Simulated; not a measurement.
# AlSi2 at 2 levels of theory: results, times and hardware

The system is a crystal of composition AlSi2. A relaxation of cell and atoms at the r²SCAN level (3 atoms, 11×11×8 k mesh) finished in 1.9 min, on 2 threads of an Arm Neoverse N1, building on an earlier run. Every run below took under five minutes.

Starting cell: 3 atoms, space group P6/mmm, edges of 3.594, 3.594 and 4.028 Å, angles of 90°, 90° and 120°, 15.02 Å³ per atom. Relaxation of cell and atoms, computed with an electronic-structure code. Further output: DOS, Bader charges, populations and fields on a grid. Settings: plane waves to 500 eV with PAW; an 11×11×8 k mesh; no spin polarisation; started from an earlier run. r²SCAN took 1.9 min on 2 threads of an Arm Neoverse N1. Result: relaxed volume 14.67 Å³/atom, no gap.

Starting cell: 3 atoms, space group P6/mmm, edges of 4.232, 4.232 and 2.926 Å, angles of 90°, 90° and 120°, 15.13 Å³ per atom. Relaxation of cell and atoms, computed with an electronic-structure code. Further output: fields on a grid. Settings: plane waves to 420 eV with PAW; a 12×12×14 k mesh; no spin polarisation. PBEsol took 36 s on 1 thread of an Arm Neoverse V1. Result: relaxed volume 14.85 Å³/atom, no gap.

The r²SCAN run was launched with `dft run input.yaml --threads 2 --pin off --max-ram 2560MiB --backend cpu --events-out ev --progress --plain --runs-dir out`.

Times are wall-clock times, each measured once on a host shared with other jobs, which makes it rough. The program was a development build of December 2026, and later builds may differ in speed. Results belong to these settings; their convergence is not shown here.
